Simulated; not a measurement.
# How long does r²SCAN take for RhSi?

The system is a crystal of composition RhSi. A relaxation of cell and atoms at the r²SCAN level (6 atoms, 12×12×10 k mesh) needed 87 s, on 1 thread of an AMD EPYC 9R45 (Zen 5).

Starting cell: 6 atoms, space group P6/mmm, edges of 5.227, 5.227 and 4.086 Å, angles of 90°, 90° and 120°, 16.11 Å³ per atom. Relaxation of cell and atoms, run with an electronic-structure code. Settings: plane waves to 500 eV with PAW; a 12×12×10 k mesh; no spin polarisation. r²SCAN took 87 s on 1 thread of an AMD EPYC 9R45 (Zen 5). Result: relaxed volume 15.33 Å³/atom, no gap.

Starting cell: 6 atoms, space group P6/mmm, edges of 5.189, 5.189 and 4.071 Å, angles of 90°, 90° and 120°, 15.82 Å³ per atom. Relaxation of cell and atoms, run with an electronic-structure code. Settings: plane waves to 420 eV with PAW; a 12×12×10 k mesh; no spin polarisation. PBEsol took 2.1 min on 1 thread of an Arm Neoverse V2. Result: relaxed volume 15.16 Å³/atom, no gap.

The r²SCAN run was launched with `dft run input.yaml --threads 1 --pin off --max-ram 2560MiB --backend cpu --events-out ev --progress --plain --runs-dir out`.

Times are wall-clock times, each measured once on a shared host, where other jobs can slow it. The times of the program are those of a development build of December 2026. Results belong to these settings; their convergence is not shown here.
